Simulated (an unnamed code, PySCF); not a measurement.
# What r²SCAN and CCSD(T) cost for C3H8SeSi

C3H8SeSi (SMILES C=CC[SiH2][SeH]) has 13 atoms, and is taken here as neutral and with spin multiplicity 1. A run at the CCSD(T)/def2-SVP level (132 basis functions) took 18 s in the unnamed code, on 4 threads of an Arm Neoverse V1.

Neighbour distances include: Si–Se 2.30 Å, Si–C 1.91 Å, C–C 1.35 to 1.50 Å, Se–H 1.49 Å. Single points, computed with the unnamed code. Each run used 4 threads of an Arm Neoverse V1.

| Method | Basis | Energy (hartree) | Correlation energy (hartree) | Wall time | Notes |
| --- | --- | --- | --- | --- | --- |
| MP2 | def2-TZVPP (295 functions) | −2808.00272 | −0.90373 | 7.5 s | 17 frozen orbitals |
| CCSD(T) | def2-SVP (132 functions) | −2807.40501 | −0.83510 | 18 s | 17 frozen orbitals |

No ratio is drawn from the two times, since the runs differ in settings.

Another geometry was used too. Neighbour distances include: Si–Se 2.28 Å, Si–C 1.90 Å, C–C 1.34 to 1.49 Å, Se–H 1.47 Å. Single point, computed with PySCF 2.14.0 (with in-house routines). Settings: def2-TZVP (226 functions); density fitting; ωB97X-D3(BJ). Result: energy −2810.26679 hartree, HOMO–LUMO gap 11.22 eV, dipole 1.56 D.

Another geometry was used too. Neighbour distances include: Si–Se 2.30 Å, Si–C 1.91 Å, C–C 1.32 to 1.49 Å, Se–H 1.43 Å. Single point, computed with the unnamed code. Settings: def2-SVP (132 functions); no search from other starts. r²SCAN-D4 took 1.6 s on 4 threads of an Arm Neoverse V1. Result: energy −2809.60119 hartree.

The CCSD(T)/def2-SVP run was launched with `dft run input.yaml --threads 4 --pin off --max-ram 7830MiB --events-out events.jsonl --progress --plain --runs-dir runs`.

Times are wall-clock times, each measured once on a shared host, where other jobs can slow it. The unnamed code was a development build of December 2026, and later builds may differ in speed. Unless noted, its times include a search for a lower state from other starts. The results hold for the settings shown, and need not be converged.
